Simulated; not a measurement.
# Timings for CH5AsO: BLYP, CCSD(T) and more

CH5AsO (SMILES OC[AsH2]) has 8 atoms, and is taken here as neutral and with spin multiplicity 1. A run at the CCSD(T)/def2-TZVPP level (180 basis functions) needed 73 s, on 2 threads of an Arm Neoverse V1.

Neighbour distances include: C–As 2.00 Å, C–O 1.40 Å, As–H 1.53 Å, O–H 0.96 Å. Single points, run with an electronic-structure code. Each one ran with 2 threads of an Arm Neoverse V1.

| Method | Basis | Energy (hartree) | Correlation energy (hartree) | HOMO–LUMO gap (eV) | Dipole (D) | Wall time | Notes |
| --- | --- | --- | --- | --- | --- | --- | --- |
| BLYP-D4 | def2-TZVPP (180 functions) | −2352.25613 | – | 5.08 | – | 2.0 s |  |
| revPBE-D4 | def2-TZVPP (180 functions) | −2352.03876 | – | 5.19 | – | 2.1 s |  |
| B97M-V | def2-TZVPP (180 functions) | −2351.79873 | – | 5.68 | – | 9.5 s |  |
| r²SCAN-D4 | def2-TZVPP (180 functions) | −2352.16446 | – | 5.82 | 1.57 | 5.0 s | also forces |
| HF | aug-cc-pVTZ (266 functions) | −2349.90077 | – | – | – | 2.1 s | density fitting |
| HSE06-D4 | def2-TZVPP (180 functions) | −2351.83268 | – | 6.46 | – | 3.3 s |  |
| LC-ωPBE | def2-TZVPP (180 functions) | −2351.86841 | – | 11.99 | – | 2.6 s |  |
| PBE0-D4 | def2-TZVPP (180 functions) | −2351.83726 | – | 7.23 | – | 2.8 s |  |
| B2PLYP | def2-TZVPP (180 functions) | −2351.77353 | – | – | – | 4.8 s | 11 frozen orbitals |
| MP2 | def2-QZVPP (353 functions) | −2350.92065 | −1.00826 | – | – | 21 s | 11 frozen orbitals |
| RPA@PBE | def2-TZVPP (180 functions) | −2350.92266 | −1.10713 | – | – | 4.4 s | 11 frozen orbitals |
| CCSD(T) | def2-TZVPP (180 functions) | −2350.60702 | −0.74565 | – | – | 73 s | 11 frozen orbitals |

On like hardware and at like settings, B2PLYP/def2-TZVPP took about 2.4 times as long as BLYP-D4/def2-TZVPP, RPA@PBE/def2-TZVPP about 2.2 times and CCSD(T)/def2-TZVPP about 37 times. No ratio to BLYP-D4/def2-TZVPP is drawn for r²SCAN-D4/def2-TZVPP or MP2/def2-QZVPP, since the runs differ in settings.

The CCSD(T)/def2-TZVPP run was launched with `dft run in.yaml --threads 2 --pin off --events-out ev --progress --plain --max-ram 4352MiB`.

Times are wall-clock times, each measured once on a shared host, where other jobs can slow it. The program was a development build of December 2026, and later builds may differ in speed. Unless noted, its times include a search for a lower state from other starts. The results hold for the settings shown, and need not be converged.
